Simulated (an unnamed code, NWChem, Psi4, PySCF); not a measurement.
# BH3Cl at 22 levels of theory: results, times and hardware

BH3Cl (SMILES [BH3-]Cl) has 5 atoms, and is taken here with a charge of −1 and with spin multiplicity 1.

Neighbour distances: B–Cl 1.87 Å, B–H 1.21 Å. Single points, run with the unnamed code. Settings: STO-3G (17 functions). Each one ran with 1 thread of an Arm Neoverse V1.

| Method | Energy (hartree) | Correlation energy (hartree) | Wall time | Notes |
| --- | --- | --- | --- | --- |
| PBE | −481.25305 | – | 0.87 s |  |
| SVWN5 | −479.65238 | – | 0.58 s |  |
| r²SCAN | −481.48656 | – | 2.0 s |  |
| HF | −480.65456 | – | 0.08 s |  |
| HSE06 | −481.33182 | – | 1.1 s |  |
| PBE0 | −481.34227 | – | 0.87 s |  |
| ωB97M-V | −481.54263 | – | 13 s |  |
| B2PLYP | −481.28111 | – | 1.1 s | 6 frozen orbitals |
| MP2 | −480.69930 | −0.04474 | 0.08 s | 6 frozen orbitals |
| RPA@PBE | −480.75579 | −0.10584 | 1.2 s | 6 frozen orbitals |
| CCSD(T) | −480.71763 | −0.06307 | 0.12 s | 6 frozen orbitals |
| CCSDT | −480.71774 | −0.06318 | 0.18 s | 6 frozen orbitals |
| CCSDT(Q) | −480.71771 | −0.06316 | 0.20 s | 6 frozen orbitals |
| CCSDTQ | −480.71771 | −0.06315 | 2.5 s | 6 frozen orbitals |
| full CI | −480.71770 | – | 0.44 s | 6 frozen orbitals |

With matching settings and hardware, ωB97M-V took about 6.4 times as long as r²SCAN, B2PLYP about 0.56 times and RPA@PBE about 0.61 times. A ratio under one can come from fewer iterations or a quieter host. No ratio to r²SCAN is drawn for some of the others, because of different settings or a very short run.

Neighbour distances: B–Cl 1.87 Å, B–H 1.21 Å. Single points, run with Psi4 1.11.

| Method | Basis | Energy (hartree) | Correlation energy (hartree) | HOMO–LUMO gap (eV) | Hardware | Notes |
| --- | --- | --- | --- | --- | --- | --- |
| PBE | 3-21G (28 functions) | −484.30116 | – | 7.86 | 1 thread, AMD EPYC 9R45 (Zen 5) |  |
| M06-L | cc-pVTZ (106 functions) | −486.94707 | – | 7.91 | 1 thread, Intel Xeon 6975P-C (Granite Rapids) |  |
| HF | cc-pVTZ (106 functions) | −486.00037 | – | 14.70 | 1 thread, Intel Xeon Platinum 8375C (Ice Lake) | also forces |
| ωB97X-V | cc-pVTZ (106 functions) | −486.87558 | – | 13.16 | 1 thread, Intel Xeon 6975P-C (Granite Rapids) |  |
| DSD-PBEP86 | cc-pVTZ (106 functions) | −486.57226 | – | – | 1 thread, Intel Xeon 6975P-C (Granite Rapids) | 6 frozen orbitals |
| MP2 | cc-pVTZ (106 functions) | −486.33934 | −0.33898 | – | 1 thread, Intel Xeon Platinum 8375C (Ice Lake) | 6 frozen orbitals |
| MP3 | cc-pVTZ (106 functions) | −486.37197 | −0.37160 | – | 1 thread, Intel Xeon 6975P-C (Granite Rapids) | 6 frozen orbitals |
| CCSD | DZ (34 functions) | −486.04259 | −0.13147 | – | 1 thread, Intel Xeon Platinum 8375C (Ice Lake) | 6 frozen orbitals; Cartesian functions |

The highest filled level lies above zero in at least one run, where the extra charge is then held only by the finite basis.

Neighbour distances: B–Cl 1.87 Å, B–H 1.21 Å. Single points, run with PySCF 2.14.0. Settings: STO-6G (17 functions). Each run used 1 thread of an Intel Xeon Platinum 8488C (Sapphire Rapids).

| Method | Energy (hartree) | Correlation energy (hartree) | HOMO–LUMO gap (eV) | Notes |
| --- | --- | --- | --- | --- |
| PBE | −484.94871 | – | 10.85 |  |
| r²SCAN | −485.18476 | – | 11.85 |  |
| PBE0 | −485.03010 | – | 13.88 |  |
| B2PLYP | −484.96783 | – | – | 6 frozen orbitals |
| MP2 | −484.36936 | −0.04516 | – | 6 frozen orbitals |
| CISD | −484.38595 | −0.06175 | – | 6 frozen orbitals |
| CCSD(T) | −484.38791 | −0.06371 | – | 6 frozen orbitals |
| CCSDT(Q) | −484.38799 | −0.06379 | – | 6 frozen orbitals |

No ratio to PBE is drawn for the higher levels, because of a very short run. The highest filled level lies above zero in at least one run, where the extra charge is then held only by the finite basis.

The geometry is the same as just above. Single points, run with NWChem 7.3.0.

| Method | Basis | Energy (hartree) | Correlation energy (hartree) | HOMO–LUMO gap (eV) | Hardware | Notes |
| --- | --- | --- | --- | --- | --- | --- |
| SVWN5 | 6-31+G* (46 functions) | −485.09626 | – | 4.54 | 1 thread, Intel Xeon 6975P-C (Granite Rapids) | also forces |
| MN15-L | cc-pVTZ-DK (106 functions) | −489.05972 | – | 7.82 | 1 thread, Intel Xeon Platinum 8275CL (Skylake/Cascade Lake) | ZORA; density fitting with weigend coulomb fitting |
| PBE0 | 6-31+G* (46 functions) | −486.71249 | – | 6.23 | 1 thread, Intel Xeon 6975P-C (Granite Rapids) | also forces |
| MP2 | def2-TZVP (86 functions) | −486.32076 | −0.32837 | – | 1 thread, Intel Xeon 6975P-C (Granite Rapids) | 6 frozen orbitals; also forces |

The MP3/cc-pVTZ run was launched with `python run_ase.py`.

Each time is the wall time of a single run on a host shared with other jobs, which makes it rough. The times of the unnamed code are those of a development build of December 2026. Unless noted, its times include a search for a lower state from other starts. Results belong to these settings; their convergence is not shown here.
